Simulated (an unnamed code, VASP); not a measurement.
# Np: results and run times by method

The system is a crystal of composition Np. A run at the r²SCAN level (4 atoms, 4×4×5 k mesh) took 5.2 min in the unnamed code, on 1 thread of an Intel Xeon Platinum 8488C (Sapphire Rapids).

Cell: 4 atoms, space group P4/nmm, edges of 4.973, 4.973 and 3.441 Å, angles of 90°, 21.28 Å³ per atom. Single point with forces, stress and fields on a grid, run with the unnamed code. Settings: plane waves to 500 eV with PAW; a 4×4×5 k mesh; spin-polarised. r²SCAN took 5.2 min on 1 thread of an Intel Xeon Platinum 8488C (Sapphire Rapids). Result: no gap, pressure −4.8 GPa, largest force 0.192 eV/Å.

Another cell: 4 atoms, space group P4/nmm, edges of 4.927, 4.927 and 3.409 Å, angles of 90°, 20.69 Å³ per atom. Single point with forces, stress, populations and fields on a grid, computed with VASP 6.6.1. Settings: plane waves to 500 eV with PAW (Np); a 4×4×5 shifted k mesh; spin-polarised; symmetry off; PBE. Result: no gap, pressure −12.2 GPa, largest force 0.781 eV/Å.

The forces show that the atoms are well away from equilibrium.

The r²SCAN run was launched with `dft run input.yaml --threads 1 --pin off --max-ram 2560MiB --backend cpu --events-out ev --progress --plain --runs-dir out`.

Times are wall-clock times, each measured once on a host shared with other jobs, which makes it rough. The times of the unnamed code are those of a development build of December 2026. With spin, its times can include a search for a lower state. Some runs may not have reached the lowest state. The results hold for the settings shown, and need not be converged.
